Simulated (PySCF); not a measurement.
How long does PBE0 take for C4H11GeN?

C4H11GeN (SMILES NCC1[CH2][GeH2][CH2]1) has 17 atoms, and is taken here as neutral and with spin multiplicity 1. An NMR calculation at the PBE0/pcSseg-1 level (181 basis functions) took 58 s in PySCF, on 1 thread of an Intel Xeon at 2.5 GHz. Every run below took under five minutes.

Neighbour distances include: Ge–C 1.97 to 1.98 Å, C–N 1.45 Å, C–C 1.52 to 1.55 Å, Ge–H 1.54 Å. NMR calculations, computed with PySCF 2.14.0 (with in-house routines). Settings: pcSseg-1 (181 functions); density fitting. Each one ran with 1 thread of an Intel Xeon at 2.5 GHz.

Method  Mean C shielding (ppm)  Mean H shielding (ppm)  HOMO–LUMO gap (eV)  Wall time  Notes
KT3     146.3                   29.22                   5.16                86 s
PBE0    150.6                   29.12                   7.57                58 s       continuum solvent, dimethylsulfoxide

No cost ratio is given, since the runs differ in settings.

Each time is the wall time of a single run on a host shared with other jobs, which makes it rough. Results belong to these settings; their convergence is not shown here.
